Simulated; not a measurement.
The cost of calculations on Be8

Be8 has 8 atoms, and is taken here with a charge of +1 and with spin multiplicity 2. A run at the CCSD(T)/def2-TZVPP level (152 basis functions) finished in 2.9 min, on 4 threads of an Arm Neoverse V1, building on an earlier run. Every run below took under five minutes.

Neighbour distances: Be–Be 2.04 to 2.33 Å. Single points, computed with an electronic-structure code. Settings: unrestricted; no search from other starts. Hardware for each run: 4 threads of an Arm Neoverse V1.

Method   Basis                       Energy (hartree)  Correlation energy (hartree)  Wall time  Notes
BLYP     def2-TZVP (152 functions)   −117.46237        –                             6.0 s      started from an earlier run
PBE      def2-TZVP (152 functions)   −117.31057        –                             3.0 s      started from an earlier run
B97M-V   def2-TZVP (152 functions)   −117.75417        –                             13 s       started from an earlier run
r²SCAN   def2-TZVP (152 functions)   −117.48006        –                             7.0 s      started from an earlier run; also forces
HF       STO-3G (40 functions)       −115.09716        –                             0.30 s
BHLYP    def2-TZVP (152 functions)   −117.46388        –                             9.0 s      started from an earlier run
PBE0     def2-TZVP (152 functions)   −117.34597        –                             5.5 s      started from an earlier run
B2PLYP   def2-TZVP (152 functions)   −117.42279        –                             11 s       no frozen orbitals; started from an earlier run
MP2      def2-TZVP (152 functions)   −117.17248        −0.54117                      2.8 s      no frozen orbitals; started from an earlier run
RPA@PBE  def2-TZVP (152 functions)   −117.67244        −1.08880                      4.3 s      no frozen orbitals; started from an earlier run
CCSD(T)  def2-TZVPP (152 functions)  −117.27874        −0.64743                      2.9 min    no frozen orbitals; started from an earlier run

No ratio to PBE/def2-TZVP is drawn for the higher levels, because of different settings or a start from an earlier run. ⟨S²⟩ of the unrestricted determinant reaches 2.06, against 0.75 for a pure spin state. The T1 diagnostic reaches 0.068, so coupled cluster is less dependable here than usual.

The CCSD(T)/def2-TZVPP run was launched with:
    dft run in.yaml --threads 4 --pin off --events-out ev --progress --plain --max-ram 3916MiB

Each time is the wall time of a single run on a shared host, where other jobs can slow it. The times of the program are those of a development build of December 2026. Results belong to these settings; their convergence is not shown here.
